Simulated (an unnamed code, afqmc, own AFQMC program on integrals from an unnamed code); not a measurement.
TiOCl: results and run times by method

TiOCl has 3 atoms, and is taken here as neutral and with spin multiplicity 2.

Neighbour distances: Ti–Cl 2.28 Å, Ti–O 1.59 Å. Single points, run with the unnamed code. Settings: def2-TZVP (113 functions); unrestricted. Each run used 1 thread of an AMD EPYC 7R13 (Zen 3).

Method   Energy (hartree)  Wall time  Notes
PBE      −1384.54444       17 s
r²SCAN   −1384.92887       41 s
B3LYP    −1385.04925       15 s
PBE0     −1384.58348       14 s
ωB97M-V  −1384.91556       53 s
B2PLYP   −1384.59909       26 s       15 frozen orbitals

No ratio to PBE is drawn for the higher levels, because of searches for a lower state.

The geometry is the same as above. Single point, run with afqmc (an in-house AFQMC program). Settings: def2-TZVP (113 functions); unrestricted; 17 correlated electrons; integrals made beforehand. AFQMC/CISD (phaseless, with the CISD trial state; statistical error 0.31 millihartree) result: energy −1383.48133 hartree.

Neighbour distances at the start: Ti–Cl 2.15 Å, Ti–O 1.59 Å. Geometry optimisation, computed with the unnamed code. Settings: def2-SVP (63 functions); unrestricted. PBE0 took 22 s on one NVIDIA H100 GPU and 1 thread of an AMD EPYC 7R13 (Zen 3). Result: energy −1384.22127 hartree, dipole 5.22 D.

A busy host probably lengthened the run of PBE0.

The AFQMC/CISD/def2-TZVP run was launched with:
    afqmc ham --method phaseless --trial cisd --walkers 1600 --populations 20 --least-time 60 --time-step 0.005 --steps-per-block 50 --equilibration-blocks 40 --max-blocks 4000 --target-error 0.00024 --factor-cut 1e-05 --start spin_pure --seed 1031 --release-times 0.24,0.6,1.2,1.8,2.6 --release-step 0.04 --release-every 4 --taylor-order 6

Times are wall-clock times, each measured once on a shared host, where other jobs can slow it. Other jobs may have used the GPU too. The times of the unnamed code are those of a development build of December 2026. Unless noted, its times include a search for a lower state from other starts. The results hold for the settings shown, and need not be converged.
